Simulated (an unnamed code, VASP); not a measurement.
What PBE cost for DyF2

The system is a crystal of composition DyF2.

Cell: 3 atoms, space group Fm-3m, edges of 4.090 Å, angles of 60°, 16.12 Å³ per atom. Single points with populations and fields on a grid, run with VASP 6.6.1. Settings: plane waves to 600 eV with PAW (Dy, F); spin-polarised. Each run used 1 MPI rank on an Intel Xeon Platinum 8375C (Ice Lake).

Method  k mesh  Gap (eV)  Pressure (GPa)  Net moment (μB)  Wall time
PBE     5×5×5   none      0.0             4.24             1.7 min
PBEsol  8×8×8   none      −5.5            4.37             6.9 min

No ratio is drawn from the two times, since the runs differ in settings.

Another cell: 6 atoms, space group Fm-3m, edges of 4.062, 4.062 and 5.745 Å, angles of 90°, 15.80 Å³ per atom. Single point with forces, stress, DOS, Bader charges, populations and fields on a grid, run with the unnamed code. Settings: plane waves to 500 eV with PAW; a 6×6×4 k mesh; spin-polarised; symmetry off; started from an earlier run. r²SCAN result: no gap, pressure −2.7 GPa.

The r²SCAN run was launched with:
    dft run input.yaml --threads 1 --pin off --max-ram 2560MiB --backend cpu --events-out ev --progress --plain --runs-dir out

Times are wall-clock times, each measured once on a host shared with other jobs, which makes it rough. Some runs may not have reached the lowest state. The results hold for the settings shown, and need not be converged.
